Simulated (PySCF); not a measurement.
# What TPSSh and CAM-B3LYP cost for CeI4

CeI4 has 5 atoms, and is taken here with a charge of −1 and with spin multiplicity 1. A run at the CAM-B3LYP level (137 basis functions) took 26 s in PySCF, on 4 threads of an Intel Xeon at 2.7 GHz, building on an earlier run.

Neighbour distances: Ce–I 3.03 Å. Single points with forces, computed with PySCF 2.14.0. Settings: Ce lcecp-1-SVP with ECP47, I def2-SVP with ECP28 (137 functions); density fitting; one f electron in the core, outside the multiplicity; started from an earlier run. Each run used 4 threads of an Intel Xeon at 2.7 GHz.

| Method | Energy (hartree) | HOMO–LUMO gap (eV) | Wall time |
| --- | --- | --- | --- |
| CAM-B3LYP | −1223.44982 | 8.05 | 26 s |
| TPSSh | −1223.11435 | 4.95 | 21 s |

No cost ratio is given, because of a start from an earlier run.

The CAM-B3LYP run was launched with `OMP_NUM_THREADS=4 python run.py`.

Times are wall-clock times, each measured once on a shared host, where other jobs can slow it. The results hold for the settings shown, and need not be converged.
